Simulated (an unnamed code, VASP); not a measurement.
# Pb2SnSe3: results and run times by method

The system is a crystal of composition Pb2SnSe3. A relaxation of cell and atoms at the r²SCAN+rVV10 level (6 atoms, 6×6×4 k mesh) needed 73 min in VASP, with 1 MPI rank on an AMD EPYC (Zen 5).

Starting cell: 6 atoms, space group P3m1, edges of 5.108, 5.108 and 7.993 Å, angles of 90°, 90° and 120°, 30.10 Å³ per atom. Relaxation of cell and atoms, computed with VASP 6.6.1. Settings: plane waves to 550 eV with PAW (Pb_d, Se, Sn_d); a 6×6×4 k mesh; no spin polarisation. r²SCAN+rVV10 took 73 min with 1 MPI rank on an AMD EPYC (Zen 5). Result: relaxed volume 30.62 Å³/atom, gap 1.16 eV.

The time of r²SCAN+rVV10 includes a first relaxation with PBE, which took 23 min.

Starting cell: 6 atoms, space group P1, edges of 5.131, 5.095 and 8.064 Å, angles of 89.9°, 90.9° and 119.7°, 30.52 Å³ per atom. Relaxation of cell and atoms, run with the unnamed code. Settings: plane waves to 420 eV with PAW; a 6×6×2 k mesh; no spin polarisation; PBEsol. Result: relaxed volume 29.07 Å³/atom, no gap.

Each step of the r²SCAN+rVV10 run was launched with `mpirun -np 1 vasp_std > vasp.out`.

Times are wall-clock times, each measured once on a shared host, where other jobs can slow it. Gaps are read on the k mesh, which can miss the band edges. The results hold for the settings shown, and need not be converged.
